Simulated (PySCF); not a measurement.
# C6H8 at 2 levels of theory: results, times and hardware

C6H8 (SMILES C1C2CC3C1C23) has 14 atoms, and is taken here as neutral and with spin multiplicity 1. An NMR calculation at the PBE0/pcSseg-1 level (142 basis functions) took 19 s in PySCF, on 1 thread of an Arm Neoverse N1. Every run below took under five minutes.

Neighbour distances: C–C 1.50 to 1.57 Å, C–H 1.09 to 1.10 Å. NMR calculations, computed with PySCF 2.14.0 (with in-house routines). Settings: density fitting. Hardware for each run: 1 thread of an Arm Neoverse N1.

| Method | Basis | Mean C shielding (ppm) | Mean H shielding (ppm) | HOMO–LUMO gap (eV) | Wall time | Notes |
| --- | --- | --- | --- | --- | --- | --- |
| KT3 | pcSseg-2 (328 functions) | 147.4 | 29.14 | 5.85 | 1.7 min |  |
| PBE0 | pcSseg-1 (142 functions) | 152.6 | 29.20 | 8.88 | 19 s | also field gradients |

No cost ratio is given, since the runs differ in settings.

Each time is the wall time of a single run on a host shared with other jobs, which makes it rough. Results belong to these settings; their convergence is not shown here.
